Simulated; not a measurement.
# What PBE and B2PLYP cost for C9Si

C9Si has 10 atoms, and is taken here with a charge of −1 and with spin multiplicity 2. A run at the B2PLYP/def2-TZVPD level (376 basis functions) took 94 s, on 4 threads of an Arm Neoverse V1, building on an earlier run. Every run below took under five minutes.

Neighbour distances: Si–C 1.83 Å, C–C 1.29 to 1.48 Å. Single points, computed with an electronic-structure code. Settings: def2-TZVPD (376 functions); unrestricted; no search from other starts. Hardware for each run: 4 threads of an Arm Neoverse V1.
- PBE-D4 (started from an earlier run): 29 s; energy −631.72544 hartree
- PBE0-D4: 1.8 min; energy −631.72632 hartree
- B2PLYP (14 frozen orbitals; started from an earlier run): 94 s; energy −631.84899 hartree

No ratio to PBE-D4 is drawn for PBE0-D4 or B2PLYP, because of different settings or a start from an earlier run. The highest filled level lies above zero in at least one run, where the extra charge is then held only by the finite basis.

The B2PLYP run was launched with `dft run in.yaml --threads 4 --pin off --events-out ev --progress --plain --max-ram 4787MiB`.

Each time is the wall time of a single run on a host shared with other jobs, which makes it rough. The times of the program are those of a development build of December 2026. The results hold for the settings shown, and need not be converged.
